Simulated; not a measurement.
# Timings for NH10O3: PBE, PBE0 and more

NH10O3 (SMILES O.O.O.[NH4+]) has 14 atoms, and is taken here with a charge of +1 and with spin multiplicity 1. A geometry optimisation at the PBE0-D4/def2-TZVPP level (264 basis functions) took 23 s, on 4 threads of an Intel Xeon 6975P-C (Granite Rapids). Every run below took under a minute.

Neighbour distances at the start: O–H 0.98 Å, N–H 1.03 to 1.06 Å. No bond of normal length joins H2O, H2O, H2O and NH4, which come within 1.68 Å. Geometry optimisations, computed with an electronic-structure code.

| Method | Basis | Energy (hartree) | Wall time | Hardware |
| --- | --- | --- | --- | --- |
| PBE-D4 | def2-SVP (106 functions) | −285.71346 | 17 s | 4 threads, Intel Xeon at 2.5 GHz (Skylake/Cascade Lake) |
| HF | 6-31G* (80 functions) | −284.65163 | 26 s | 4 threads, Intel Xeon at 2.5 GHz (Skylake/Cascade Lake) |
| PBE0-D4 | def2-TZVPP (264 functions) | −286.09111 | 23 s | 4 threads, Intel Xeon 6975P-C (Granite Rapids) |

No ratio to PBE-D4/def2-SVP is drawn for PBE0-D4/def2-TZVPP, since the runs differ in hardware and settings.

The PBE0-D4/def2-TZVPP run was launched with `dft run input.yaml --threads 4 --pin off --max-ram 10240MiB --backend cpu --events-out ev --progress --plain --runs-dir out`.

Each time is the wall time of a single run on a host shared with other jobs, which makes it rough. The times of the program are those of a development build of December 2026. Unless noted, its times include a search for a lower state from other starts. Results belong to these settings; their convergence is not shown here.
